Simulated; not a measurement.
# C20H4CoF8N4 at 6 levels of theory: results, times and hardware

C20H4CoF8N4 has 37 atoms, and is taken here with a charge of −1 and with spin multiplicity 1. A run at the B2PLYP/def2-SVP level (499 basis functions) took 9.0 s, on one NVIDIA H100 GPU and 2 threads of an AMD EPYC 7R13 (Zen 3), building on an earlier run.

Neighbour distances include: Co–N 1.97 Å, C–F 1.33 Å, C–N 1.38 Å, C–C 1.37 to 1.45 Å. Single points, computed with an electronic-structure code. Settings: def2-SVP (499 functions); no search from other starts; density fitting. Hardware for each run: one NVIDIA H100 GPU and 2 threads of an AMD EPYC 7R13 (Zen 3).
- PBE-D4 (started from an earlier run): 5.0 s; energy −3161.67580 hartree, HOMO–LUMO gap 0.87 eV
- r²SCAN-D4 (started from an earlier run): 6.5 s; energy −3162.84333 hartree, HOMO–LUMO gap 0.98 eV
- BHLYP-D4 (started from an earlier run): 9.0 s; energy −3162.72483 hartree, HOMO–LUMO gap 4.05 eV
- PBE0-D4: 7.5 s; energy −3161.62510 hartree, HOMO–LUMO gap 2.46 eV
- r²SCANh-D4 (started from an earlier run): 7.5 s; energy −3162.69990 hartree, HOMO–LUMO gap 1.67 eV
- B2PLYP (37 frozen orbitals; started from an earlier run): 9.0 s; energy −3161.81041 hartree

No ratio to PBE-D4 is drawn for the higher levels, because of different settings or a start from an earlier run.

The B2PLYP run was launched with `dft run in.yaml --threads 2 --pin off --events-out ev --progress --plain --max-ram 22528MiB --backend cuda --devices 0, --max-vram 18GiB`.

Times are wall-clock times, each measured once on a shared host, where other jobs can slow it. Other jobs may have used the GPU too. The times of the program are those of a development build of December 2026. The results hold for the settings shown, and need not be converged.
